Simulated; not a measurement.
# The cost of calculations on AgTlTe2

The system is a crystal of composition AgTlTe2. A run at the r²SCAN level (8 atoms, 6×4×4 k mesh) took 76 s, on 2 threads of an Arm Neoverse V2. Every run below took under five minutes.

Cell: 8 atoms, space group Pmc2_1, edges of 4.648, 7.974 and 7.619 Å, angles of 90°, 35.30 Å³ per atom. Single points with forces, stress and bands on a path, computed with an electronic-structure code. Settings: a 6×4×4 k mesh; no spin polarisation. Each one ran with 2 threads of an Arm Neoverse V2.

| Method | Basis | Gap (eV) | Pressure (GPa) | Largest force (eV/Å) | Wall time |
| --- | --- | --- | --- | --- | --- |
| PBE | PAW, 420 eV | none | 1.1 | 0.135 | 36 s |
| r²SCAN | PAW, 500 eV | 0.11 | 0.0 | 0.002 | 76 s |

No ratio is drawn from the two times, since the runs differ in settings.

Starting cell: 8 atoms, space group Pmc2_1, edges of 4.627, 7.846 and 7.511 Å, angles of 90°, 34.08 Å³ per atom. Relaxation of cell and atoms, computed with an electronic-structure code. Settings: plane waves to 500 eV with PAW; a 6×4×4 k mesh; no spin polarisation. r²SCAN+rVV10 took 4.1 min on 4 threads of an Arm Neoverse V1. Result: relaxed volume 34.51 Å³/atom, gap 0.11 eV.

The r²SCAN run was launched with `dft run input.yaml --threads 2 --pin off --max-ram 3686MiB --backend cpu --events-out ev --progress --plain --runs-dir out`.

Each time is the wall time of a single run on a host shared with other jobs, which makes it rough. The program was a development build of December 2026, and later builds may differ in speed. Gaps are read on the k mesh, which can miss the band edges. Results belong to these settings; their convergence is not shown here.
